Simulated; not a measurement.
CaTaO3 at 2 levels of theory: results, times and hardware

The system is a periodic cell of composition CaTaO3. A run at the r²SCAN level (5 atoms, 8×8×8 k mesh) needed 46 s, on 1 thread of an Intel Xeon Platinum 8259CL (Cascade Lake). Every run below took under ten minutes.

Starting cell: 5 atoms, edges of 4.055, 4.055 and 4.024 Å, angles of 90.2°, 90.2° and 90°, 13.23 Å³ per atom. Relaxation of cell and atoms, run with an electronic-structure code. Settings: plane waves to 420 eV with PAW; an 8×8×8 k mesh; no spin polarisation. PBE took 6.8 min on 1 thread of an Intel Xeon Platinum 8259CL (Cascade Lake). Result: relaxed volume 13.19 Å³/atom, no gap.

Another cell: 5 atoms, space group Cm, edges of 4.044, 4.044 and 4.037 Å, angles of 92°, 92° and 89.5°, 13.19 Å³ per atom. Single point with forces and stress, run with an electronic-structure code. Settings: plane waves to 500 eV with PAW; an 8×8×8 k mesh; no spin polarisation. r²SCAN took 46 s on 1 thread of an Intel Xeon Platinum 8259CL (Cascade Lake). Result: no gap, pressure −4.2 GPa, largest force 0.030 eV/Å.

The r²SCAN run was launched with:
    dft run input.yaml --threads 1 --pin off --max-ram 2560MiB --backend cpu --events-out ev --progress --plain --runs-dir out

Times are wall-clock times, each measured once on a shared host, where other jobs can slow it. The program was a development build of December 2026, and later builds may differ in speed. The results hold for the settings shown, and need not be converged.
